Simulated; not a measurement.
# What PBE and HSE06 cost for Si215Sb

The system is a supercell of composition Si215Sb with a charge of +1 per cell. A run at the HSE06 level (216 atoms, 1×1×1 shifted k mesh) needed 3.8 min, on one NVIDIA GB200 GPU and 8 threads of an Arm Neoverse V2.

Cell: 216 atoms, edges of 16.298 Å, angles of 90°, 20.04 Å³ per atom. Single points with forces, populations and analysis of states, run with an electronic-structure code. Settings: a 1×1×1 shifted k mesh; no spin polarisation; symmetry off.

| Method | Basis | Gap (eV) | Largest force (eV/Å) | Wall time | Hardware |
| --- | --- | --- | --- | --- | --- |
| LDA | PAW, 420 eV | 0.78 | 0.024 | 30 s | 1 × NVIDIA H100 + 4 threads, AMD EPYC 7R13 (Zen 3) |
| PBE | PAW, 420 eV | 0.88 | 0.065 | 27 s | 1 × NVIDIA H100 + 4 threads, AMD EPYC 7R13 (Zen 3) |
| r²SCAN | PAW, 500 eV | 1.08 | 0.047 | 36 s | 1 × NVIDIA H100 + 4 threads, AMD EPYC 7R13 (Zen 3) |
| HSE06 | PAW, 420 eV | 1.45 | 0.085 | 3.8 min | 1 × NVIDIA GB200 + 8 threads, Arm Neoverse V2 |
| PBE0 | PAW, 420 eV | 2.11 | 0.093 | 9.7 min | 1 × NVIDIA H100 + 4 threads, AMD EPYC 7R13 (Zen 3) |

No ratio to PBE is drawn for r²SCAN, HSE06 or PBE0, because of different hardware or settings or a GPU on a shared host. The gap is 0.57 eV wider with HSE06 than with PBE.

The HSE06 run was launched with `dft run in.yaml --threads 8 --pin off --max-ram 118750MiB --runs-dir r --events-out ev --progress --plain --backend cuda --devices 0, --max-vram 170GiB`.

Times are wall-clock times, each measured once on a host shared with other jobs, which makes it rough. Other jobs may have used the GPU too. The program was a development build of December 2026, and later builds may differ in speed. Gaps lie between the cell's highest filled and lowest empty level on the k mesh. The results hold for the settings shown, and need not be converged.
